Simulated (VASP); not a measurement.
# The cost of calculations on I

The system is a crystal of composition I. A run at the r²SCAN level (2 atoms, 12×12×12 k mesh) needed 8.0 min in VASP, with 1 MPI rank on a virtual AMD Turin. Every run below took under ten minutes.

Cell: 2 atoms, space group I4_1/amd, edges of 4.618 Å, angles of 98.8°, 98.8° and 133.9°, 32.68 Å³ per atom. Single points with forces and stress, run with VASP 6.6.1. Settings: a 12×12×12 k mesh; no spin polarisation.

| Method | Basis | Gap (eV) | Pressure (GPa) | Wall time | Hardware | Notes |
| --- | --- | --- | --- | --- | --- | --- |
| PBE | PAW (I), 500 eV | none | 8.6 | 90 s | 1 MPI rank, Intel Xeon (Emerald Rapids) |  |
| r²SCAN | PAW (I), 520 eV | none | 9.0 | 8.0 min | 1 MPI rank, virtual AMD Turin | also fields on a grid |

No cost ratio is given, since the runs differ in hardware and settings. The time of r²SCAN includes a first step with PBE, which took 2.4 min. A busy host probably lengthened the run of r²SCAN.

Each step of the r²SCAN run was launched with `mpirun -np 1 vasp_std > vasp.out`.

Each time is the wall time of a single run on a host shared with other jobs, which makes it rough. The results hold for the settings shown, and need not be converged.
